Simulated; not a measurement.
# The cost of calculations on NaPt2

The system is a crystal of composition NaPt2. A relaxation of cell and atoms at the r²SCAN level (6 atoms, 10×10×10 k mesh) took 51 s, on 1 thread of an Intel Xeon 6975P-C (Granite Rapids).

Starting cell: 6 atoms, space group Fd-3m, edges of 5.291 Å, angles of 60°, 17.45 Å³ per atom. Relaxations of cell and atoms, run with an electronic-structure code. Settings: no spin polarisation.

| Method | Basis | k mesh | Relaxed volume (Å³/atom) | Gap (eV) | Wall time | Hardware | Notes |
| --- | --- | --- | --- | --- | --- | --- | --- |
| PBE | PAW, 420 eV | 4×4×4 | 18.26 | none | 13 s | 1 thread, Arm Neoverse V1 |  |
| PBEsol | PAW, 420 eV | 8×8×8 | 17.43 | none | 39 s | 1 thread, Arm Neoverse V1 | also fields on a grid |
| r²SCAN | PAW, 500 eV | 10×10×10 | 17.64 | none | 51 s | 1 thread, Intel Xeon 6975P-C (Granite Rapids) |  |

No ratio to PBE is drawn for r²SCAN, since the runs differ in hardware and settings.

The r²SCAN run was launched with `dft run input.yaml --threads 1 --pin off --max-ram 2560MiB --backend cpu --events-out ev --progress --plain --runs-dir out`.

Times are wall-clock times, each measured once on a shared host, where other jobs can slow it. The program was a development build of December 2026, and later builds may differ in speed. Results belong to these settings; their convergence is not shown here.
